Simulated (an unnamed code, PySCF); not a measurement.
# C2H8O3Si3: results and run times by method

C2H8O3Si3 (SMILES C#C[SiH2]O[SiH](O)O[SiH3]) has 16 atoms, and is taken here as neutral and with spin multiplicity 1. A run at the CCSD(T)/def2-SVP level (164 basis functions) needed 76 s in the unnamed code, on 2 threads of an Intel Xeon at 2.7 GHz.

Neighbour distances include: Si–O 1.64 to 1.66 Å, Si–C 1.84 Å, C–C 1.22 Å, Si–H 1.47 to 1.49 Å. Single points, computed with the unnamed code. Each one ran with 2 threads of an Intel Xeon at 2.7 GHz.

| Method | Basis | Energy (hartree) | Correlation energy (hartree) | Wall time | Notes |
| --- | --- | --- | --- | --- | --- |
| MP2 | def2-TZVPP (393 functions) | −1173.52992 | −1.36726 | 31 s | 20 frozen orbitals |
| CCSD(T) | def2-SVP (164 functions) | −1172.63576 | −1.18013 | 76 s | 20 frozen orbitals |

No cost ratio is given, since the runs differ in settings.

Another geometry was used too. Neighbour distances include: Si–O 1.61 to 1.62 Å, Si–C 1.85 Å, C–C 1.20 Å, Si–H 1.44 to 1.47 Å. NMR calculation with field gradients, computed with PySCF 2.14.0 (with in-house routines). Settings: pcSseg-1 (197 functions); density fitting; PBE0. Result: mean C shielding 89.1 ppm, mean H shielding 27.38 ppm, HOMO–LUMO gap 7.83 eV.

Neighbour distances include: Si–O 1.61 to 1.62 Å, Si–C 1.85 Å, C–C 1.20 Å, Si–H 1.44 to 1.47 Å. Single point, run with the unnamed code. Settings: def2-SVP (164 functions); no search from other starts. r²SCAN-D4 took 3.6 s on 2 threads of an Intel Xeon at 2.7 GHz. Result: energy −1174.57552 hartree.

The CCSD(T)/def2-SVP run was launched with `dft run input.yaml --threads 2 --pin off --max-ram 5220MiB --events-out events.jsonl --progress --plain --runs-dir runs`.

Each time is the wall time of a single run on a host shared with other jobs, which makes it rough. The times of the unnamed code are those of a development build of December 2026. Unless noted, its times include a search for a lower state from other starts. Results belong to these settings; their convergence is not shown here.
